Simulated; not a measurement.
# How long does PBE0 take for CH6NOSb?

CH6NOSb has 10 atoms, and is taken here with a charge of +1 and with spin multiplicity 2. A run at the PBE0/def2-TZVPD level (224 basis functions) finished in 12 s, on 2 threads of an Intel Xeon 6975P-C (Granite Rapids). Every run below took under a minute.

Neighbour distances include: Sb–O 2.02 Å, Sb–N 2.06 Å, C–Sb 2.17 Å, O–H 0.97 Å. Single point, run with an electronic-structure code. Settings: def2-TZVPD (224 functions); unrestricted; core potential. PBE0 took 12 s on 2 threads of an Intel Xeon 6975P-C (Granite Rapids). Result: energy −411.52622 hartree.

Another geometry was used too. Neighbour distances include: Sb–O 1.97 Å, Sb–N 2.01 Å, C–Sb 2.14 Å, O–H 0.96 Å. Single point, run with an electronic-structure code. Settings: def2-TZVP (179 functions); unrestricted; no search from other starts; core potential. RPBE-D4 took 1.9 s on 4 threads of an Arm Neoverse V1. Result: energy −411.81257 hartree.

The PBE0/def2-TZVPD run was launched with `dft run input.yaml --threads 2 --pin off --max-ram 4350MiB --events-out events.jsonl --progress --plain --runs-dir runs`.

Each time is the wall time of a single run on a host shared with other jobs, which makes it rough. The program was a development build of December 2026, and later builds may differ in speed. Unless noted, its times include a search for a lower state from other starts. The results hold for the settings shown, and need not be converged.
